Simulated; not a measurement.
# SnSiBrCl2 at 3 levels of theory: results, times and hardware

SnSiBrCl2 has 5 atoms, and is taken here with a charge of +1 and with spin multiplicity 1. A run at the CCSD(T)/def2-SVP level (112 basis functions) took 12 s, on 2 threads of an Intel Xeon Platinum 8259CL (Cascade Lake). Every run below took under a minute.

Neighbour distances: Sn–Br 3.03 Å, Sn–Cl 2.33 to 2.94 Å, Si–Br 2.32 Å, Si–Cl 2.15 Å. Single points, computed with an electronic-structure code. Settings: core potential. Each one ran with 2 threads of an Intel Xeon Platinum 8259CL (Cascade Lake).

| Method | Basis | Energy (hartree) | Correlation energy (hartree) | Wall time | Notes |
| --- | --- | --- | --- | --- | --- |
| MP2 | def2-TZVPP (224 functions) | −3994.66643 | −1.03648 | 11 s | 28 frozen orbitals |
| CCSD(T) | def2-SVP (112 functions) | −3993.60031 | −0.71152 | 12 s | 28 frozen orbitals |

No cost ratio is given, since the runs differ in settings.

Another geometry was used too. Neighbour distances: Sn–Br 3.04 Å, Sn–Cl 2.31 to 2.88 Å, Si–Br 2.34 Å, Si–Cl 2.07 Å. Single point, computed with an electronic-structure code. Settings: def2-SVP (112 functions); no search from other starts; core potential. r²SCAN-D4 took 2.1 s on 2 threads of an Intel Xeon Platinum 8259CL (Cascade Lake). Result: energy −3997.51317 hartree, HOMO–LUMO gap 3.24 eV.

The CCSD(T)/def2-SVP run was launched with `dft run input.yaml --threads 2 --pin off --max-ram 4350MiB --events-out events.jsonl --progress --plain --runs-dir runs`.

Each time is the wall time of a single run on a shared host, where other jobs can slow it. The program was a development build of December 2026, and later builds may differ in speed. Unless noted, its times include a search for a lower state from other starts. The results hold for the settings shown, and need not be converged.
